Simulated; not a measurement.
# MgCd2 at 2 levels of theory: results, times and hardware

The system is a crystal of composition MgCd2. A relaxation of cell and atoms at the r²SCAN level (6 atoms, 10×10×8 k mesh) needed 12 min, on 1 thread of an Arm Neoverse V2.

Starting cell: 6 atoms, space group C2/c, edges of 5.249, 5.249 and 6.276 Å, angles of 117°, 117° and 59.5°, 21.16 Å³ per atom. Relaxations of cell and atoms, computed with an electronic-structure code. Settings: a 10×10×8 k mesh; no spin polarisation.

| Method | Basis | Relaxed volume (Å³/atom) | Gap (eV) | Wall time | Hardware |
| --- | --- | --- | --- | --- | --- |
| PBE | PAW, 420 eV | 21.98 | none | 8.9 min | 1 thread, Arm Neoverse V1 |
| r²SCAN | PAW, 500 eV | 21.14 | none | 12 min | 1 thread, Arm Neoverse V2 |

No ratio is drawn from the two times, since the runs differ in hardware and settings.

The r²SCAN run was launched with `dft run input.yaml --threads 1 --pin off --max-ram 3072MiB --backend cpu --events-out ev --progress --plain --runs-dir out`.

Times are wall-clock times, each measured once on a host shared with other jobs, which makes it rough. The program was a development build of December 2026, and later builds may differ in speed. The results hold for the settings shown, and need not be converged.
